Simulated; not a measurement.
What PBE and HSE06 cost for Y3AlN4

The system is a crystal of composition Y3AlN4. A run at the HSE06 level (8 atoms, 4×4×4 k mesh) finished in 41 s, on one NVIDIA H100 GPU and 2 threads of an AMD EPYC 7R13 (Zen 3).

Cell: 8 atoms, space group I4/mmm, edges of 5.745 Å, angles of 130.6°, 130.6° and 72.4°, 13.35 Å³ per atom. Single points with forces and stress, run with an electronic-structure code. Settings: no spin polarisation.

Method  Basis        k mesh  Gap (eV)  Pressure (GPa)  Largest force (eV/Å)  Wall time  Hardware                                            Notes
PBE     PAW, 420 eV  8×8×8   0.44      1.8             0.096                 8.2 s      2 threads, AMD EPYC 7R13 (Zen 3)                    also bands on a path and fields on a grid
r²SCAN  PAW, 500 eV  6×6×6   0.84      0.0             0.002                 6.8 s      2 threads, Arm Neoverse V2
HSE06   PAW, 420 eV  4×4×4   1.47      −1.6            0.043                 41 s       1 × NVIDIA H100 + 2 threads, AMD EPYC 7R13 (Zen 3)  also bands on a path
PBE0    PAW, 420 eV  4×4×4   2.15      −1.6            0.045                 52 s       1 × NVIDIA H100 + 2 threads, AMD EPYC 7R13 (Zen 3)  also bands on a path and fields on a grid

No ratio to PBE is drawn for r²SCAN, HSE06 or PBE0, since the runs differ in hardware and settings.

Starting cell: 8 atoms, space group I4/mmm, edges of 5.767 Å, angles of 130.6°, 130.6° and 72.4°, 13.50 Å³ per atom. Relaxation of cell and atoms, computed with an electronic-structure code. Further output: fields on a grid. Settings: plane waves to 500 eV with PAW; a 6×6×6 k mesh; no spin polarisation. r²SCAN took 23 s on 2 threads of an AMD EPYC 7R13 (Zen 3). Result: relaxed volume 13.35 Å³/atom, gap 0.84 eV.

The r²SCAN (relaxation) run was launched with:
    dft run input.yaml --threads 2 --pin off --max-ram 29491MiB --backend cpu --events-out ev --progress --plain --runs-dir out

Each time is the wall time of a single run on a shared host, where other jobs can slow it. Other jobs may have used the GPU too. The times of the program are those of a development build of December 2026. Gaps are read on the k mesh, which can miss the band edges. The results hold for the settings shown, and need not be converged.
